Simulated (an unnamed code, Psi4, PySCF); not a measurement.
# The cost of calculations on C2H2Cl2F2

C2H2Cl2F2 (SMILES FC(F)C(Cl)Cl) has 8 atoms, and is taken here as neutral and with spin multiplicity 3, which need not be its ground state. A run at the CCSD(T)/def2-SVP level (102 basis functions) finished in 8.1 min in the unnamed code, on 1 thread of an Intel Xeon Platinum 8488C (Sapphire Rapids).

Neighbour distances: C–Cl 1.76 Å, C–F 1.35 Å, C–C 1.52 Å, C–H 1.09 Å. Single points, computed with the unnamed code. Settings: def2-SVP (102 functions); unrestricted. Each run used 1 thread of an Intel Xeon Platinum 8488C (Sapphire Rapids).

| Method | Energy (hartree) | Correlation energy (hartree) | Wall time | Notes |
| --- | --- | --- | --- | --- |
| PBE | −1196.08931 | – | 73 s |  |
| SVWN5 | −1191.82489 | – | 26 s |  |
| r²SCAN | −1196.55792 | – | 70 s |  |
| HF | −1193.99320 | – | 43 s |  |
| B3LYP | −1196.75876 | – | 58 s |  |
| HSE06 | −1196.12863 | – | 94 s |  |
| ωB97M-V | −1196.59802 | – | 4.7 min |  |
| PBE-QIDH | −1195.82887 | – | 72 s | 14 frozen orbitals |
| MP2 | −1194.87781 | −0.88461 | 64 s | 14 frozen orbitals |
| RPA@PBE | −1195.32529 | −1.44517 | 1.9 min | 14 frozen orbitals |
| CCSD(T) | −1194.94892 | −0.95571 | 8.1 min | 14 frozen orbitals |

No ratio to PBE is drawn for the higher levels, because of different settings or searches for a lower state. MP2 gives 93 % of the correlation energy of CCSD(T).

The geometry is the same as above. Single points, run with Psi4 1.11. Settings: def2-SVP (102 functions); unrestricted.

| Method | Energy (hartree) | Correlation energy (hartree) | Dipole (D) | Notes |
| --- | --- | --- | --- | --- |
| PBE | −1196.08931 | – | 0.29 |  |
| r²SCAN | −1196.55663 | – | 0.96 | also forces |
| HF | −1193.91103 | – | 1.32 | also forces |
| HSE06 | −1196.21623 | – | 1.09 |  |
| B2PLYP | −1196.16972 | – | – | 14 frozen orbitals; density fitting for correlation |
| MP2 | −1194.84657 | −0.93554 | – | 14 frozen orbitals |
| MP3 | −1194.87506 | −0.96403 | – | 14 frozen orbitals |

No ratio to PBE is drawn for the higher levels, since the runs differ in hardware or settings.

Another geometry was used too. Neighbour distances: C–Cl 1.77 Å, C–F 1.35 Å, C–C 1.53 Å, C–H 1.09 to 1.10 Å. Single points, computed with PySCF 2.14.0. Settings: def2-SVP (102 functions); unrestricted. Each one ran with 1 thread of an Arm Neoverse V2.

| Method | Energy (hartree) | Dipole (D) |
| --- | --- | --- |
| revPBE | −1196.49268 | 0.38 |
| r²SCAN | −1196.56231 | 0.63 |
| B3LYP | −1196.75793 | 0.50 |

The CCSD(T) run was launched with `dft run in.yaml --threads 1 --pin off --max-ram 3480MiB --events-out events.jsonl --progress --plain --runs-dir runs`.

Each time is the wall time of a single run on a host shared with other jobs, which makes it rough. The unnamed code was a development build of December 2026, and later builds may differ in speed. Unless noted, its times include a search for a lower state from other starts. Results belong to these settings; their convergence is not shown here.
